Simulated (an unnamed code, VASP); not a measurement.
# How long does HSE06 take for B17O27?

The system is a supercell of composition B17O27 with a charge of −2 per cell. A run at the HSE06 level (44 atoms, 1×1×1 shifted k mesh) took 46 s in the unnamed code, on 8 threads of an Intel Xeon Platinum 8488C (Sapphire Rapids), building on an earlier run.

Cell: 44 atoms, edges of 7.531, 7.531 and 8.366 Å, angles of 90°, 90° and 120°, 9.34 Å³ per atom. Single points with forces, computed with the unnamed code. Settings: a 1×1×1 shifted k mesh; spin-polarised; total moment held. Each one ran with 8 threads of an Intel Xeon Platinum 8488C (Sapphire Rapids).

| Method | Basis | Gap (eV) | Largest force (eV/Å) | Net moment (μB) | Wall time | Notes |
| --- | --- | --- | --- | --- | --- | --- |
| PBEsol | PAW (an earlier set), 550 eV | 0.64 | 0.019 | 1.00 | 5.2 s |  |
| r²SCAN | PAW (an earlier set), 500 eV | 1.35 | 0.837 | 1.00 | 7.8 s |  |
| HSE06 | PAW (an earlier set), 420 eV | 2.76 | 1.290 | 1.00 | 46 s | started from an earlier run; also populations, field gradients and analysis of states |

No ratio to PBEsol is drawn for r²SCAN or HSE06, since the runs differ in settings.

The cell is the same as above. Single points with forces, stress and populations, run with VASP 6.6.1. Settings: plane waves to 520 eV with PAW (B, O); a 1×1×1 shifted k mesh; spin-polarised; symmetry off; total moment held. Each run used one NVIDIA H100 GPU and 1 MPI rank on an AMD EPYC 7R13 (Zen 3).

| Method | Largest force (eV/Å) | Net moment (μB) | Notes |
| --- | --- | --- | --- |
| LDA | 0.335 | 1.00 | also fields on a grid |
| HSE06 | 1.361 | 1.00 | PRECFOCK = Fast; also field gradients |

The HSE06 (unnamed code) run was launched with `dft run input.yaml --threads 8 --pin off --max-ram 18841MiB --backend cpu --events-out ev --progress --plain --runs-dir out`.

Each time is the wall time of a single run on a shared host, where other jobs can slow it. The unnamed code was a development build of December 2026, and later builds may differ in speed. With spin, its times can include a search for a lower state. Gaps lie between the cell's highest filled and lowest empty level on the k mesh. The 1×1×1 mesh is coarse, and a denser one would cost more. The results hold for the settings shown, and need not be converged.
